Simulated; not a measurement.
# Timings for AlSi3H6F: HF and r²SCAN

AlSi3H6F has 11 atoms, and is taken here as neutral and with spin multiplicity 1. A run at the r²SCAN-D4/def2-SVP level (116 basis functions) took 2.2 s, on 2 threads of an Intel Xeon 6975P-C (Granite Rapids). Every run below took under ten seconds.

Neighbour distances: Si–Si 2.20 to 2.28 Å, Al–F 1.71 Å, Si–H 1.51 Å, Al–H 1.55 to 1.61 Å. No bond of normal length joins AlH3F, Si3H, H and H, which come within 0.80 Å. Single points, run with an electronic-structure code. Each one ran with 2 threads of an Intel Xeon 6975P-C (Granite Rapids).

| Method | Basis | Energy (hartree) | Wall time | Notes |
| --- | --- | --- | --- | --- |
| r²SCAN-D4 | def2-SVP (116 functions) | −1213.57850 | 2.2 s | no search from other starts |
| HF | STO-3G (47 functions) | −1197.01654 | 0.54 s |  |

No cost ratio is given, since the runs differ in settings.

The r²SCAN-D4/def2-SVP run was launched with `dft run input.yaml --threads 2 --pin off --max-ram 4350MiB --events-out events.jsonl --progress --plain --runs-dir runs`.

Each time is the wall time of a single run on a host shared with other jobs, which makes it rough. The program was a development build of December 2026, and later builds may differ in speed. Unless noted, its times include a search for a lower state from other starts. Results belong to these settings; their convergence is not shown here.
